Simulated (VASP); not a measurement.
# How long does r²SCAN take for CeO2?

The system is a crystal of composition CeO2. A run at the r²SCAN level (6 atoms, 2×2×3 k mesh) needed 5.8 min in VASP, with 1 MPI rank on an Intel Xeon. Every run below took under ten minutes.

Cell: 6 atoms, space group Pnnm, edges of 5.135, 5.015 and 3.603 Å, angles of 90°, 15.46 Å³ per atom. Single point with forces, stress and populations, computed with VASP 6.6.1. Settings: plane waves to 600 eV with PAW (Ce, O); a 3×3×4 k mesh; spin-polarised. PBEsol took 2.2 min with 1 MPI rank on an AMD EPYC (Zen 5). Result: gap 2.11 eV, pressure −0.1 GPa.

Another cell: 6 atoms, space group P1, edges of 5.179, 5.146 and 3.646 Å, angles of 90.4°, 91.1° and 90.8°, 16.19 Å³ per atom. Single point with forces, stress, populations and fields on a grid, computed with VASP 6.6.1. Settings: plane waves to 800 eV with PAW (Ce, O); a 2×2×3 k mesh; spin-polarised. r²SCAN took 5.8 min with 1 MPI rank on an Intel Xeon. Result: gap 2.09 eV, pressure −4.0 GPa, largest force 0.557 eV/Å.

The forces show that the atoms are well away from equilibrium. The time of r²SCAN includes a first step with PBE, which took 2.4 min.

Each step of the r²SCAN run was launched with `mpirun -np 1 vasp_std > vasp.out`.

Times are wall-clock times, each measured once on a host shared with other jobs, which makes it rough. Gaps are read on the k mesh, which can miss the band edges. Some runs may not have reached the lowest state. The results hold for the settings shown, and need not be converged.
